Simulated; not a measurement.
SO2F: results and run times by method

SO2F has 4 atoms, and is taken here with a charge of −1 and with spin multiplicity 1. A run at the PBE0-D4/def2-SVPD level (96 basis functions) finished in 2.2 s, on 1 thread of an Arm Neoverse V2. Every run below took under ten seconds.

Neighbour distances: S–F 1.66 Å, S–O 1.49 Å, O–F 1.52 Å. Single point with forces, run with an electronic-structure code. Settings: def2-SVPD (96 functions). PBE0-D4 took 2.2 s on 1 thread of an Arm Neoverse V2. Result: energy −647.56597 hartree.

Another geometry was used too. Neighbour distances: S–F 1.59 Å, S–O 1.46 Å, O–F 1.47 Å. Single point with forces, run with an electronic-structure code. Settings: def2-SVPD (96 functions). HF took 2.4 s on 1 thread of an Arm Neoverse V1. Result: energy −645.99406 hartree.

The PBE0-D4 run was launched with:
    dft run input.yaml --threads 1 --pin off --max-ram 2560MiB --backend cpu --events-out ev --progress --plain --runs-dir out

Each time is the wall time of a single run on a shared host, where other jobs can slow it. The program was a development build of December 2026, and later builds may differ in speed. Unless noted, its times include a search for a lower state from other starts. The results hold for the settings shown, and need not be converged.
